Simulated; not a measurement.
# What PBE and r²SCAN cost for Ru36CH4S

The system is a slab of composition Ru36CH4S. A run at the r²SCAN level (42 atoms, 4×4×1 k mesh) finished in 15 s, on one NVIDIA H100 GPU and 2 threads of an AMD EPYC 7R13 (Zen 3).

Cell: 42 atoms, edges of 8.100, 8.100 and 22.915 Å, angles of 90°, 90° and 60°. Single points with forces, computed with an electronic-structure code. Settings: a 4×4×1 k mesh; no spin polarisation. Hardware for each run: one NVIDIA H100 GPU and 2 threads of an AMD EPYC 7R13 (Zen 3).
- PBE (plane waves to 420 eV with PAW): 22 s; no gap, largest force 0.707 eV/Å
- revPBE-D3(BJ) (plane waves to 420 eV with PAW): 15 s; no gap, largest force 0.612 eV/Å
- r²SCAN (plane waves to 500 eV with PAW): 15 s; no gap, largest force 0.755 eV/Å

No ratio to PBE is drawn for r²SCAN, since the runs differ in settings. The forces show that the atoms are well away from equilibrium.

Times are wall-clock times, each measured once on a shared host, where other jobs can slow it. Other jobs may have used the GPU too. The times of the program are those of a development build of December 2026. The results hold for the settings shown, and need not be converged.
